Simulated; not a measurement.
# TaAl5B at 2 levels of theory: results, times and hardware

The system is a crystal of composition TaAl5B. A run at the r²SCAN level (14 atoms, 8×8×10 k mesh) took 1.9 min, on 1 thread of an Intel Xeon Platinum 8488C (Sapphire Rapids).

Cell: 14 atoms, space group Cmcm, edges of 18.687, 18.687 and 3.053 Å, angles of 90°, 90° and 168.8°, 14.76 Å³ per atom. Single points with forces and stress, computed with an electronic-structure code. Settings: an 8×8×10 k mesh; no spin polarisation. Each run used 1 thread of an Intel Xeon Platinum 8488C (Sapphire Rapids).

| Method | Basis | Gap (eV) | Pressure (GPa) | Largest force (eV/Å) | Wall time | Notes |
| --- | --- | --- | --- | --- | --- | --- |
| PBE | PAW, 420 eV | none | 0.0 | 0.007 | 3.8 min | also bands on a path, DOS, populations and fields on a grid |
| r²SCAN | PAW, 500 eV | none | −3.0 | 0.030 | 1.9 min |  |

No cost ratio is given, since the runs differ in settings.

The r²SCAN run was launched with `dft run input.yaml --threads 1 --pin off --max-ram 2560MiB --backend cpu --events-out ev --progress --plain --runs-dir out`.

Times are wall-clock times, each measured once on a host shared with other jobs, which makes it rough. The program was a development build of December 2026, and later builds may differ in speed. The results hold for the settings shown, and need not be converged.
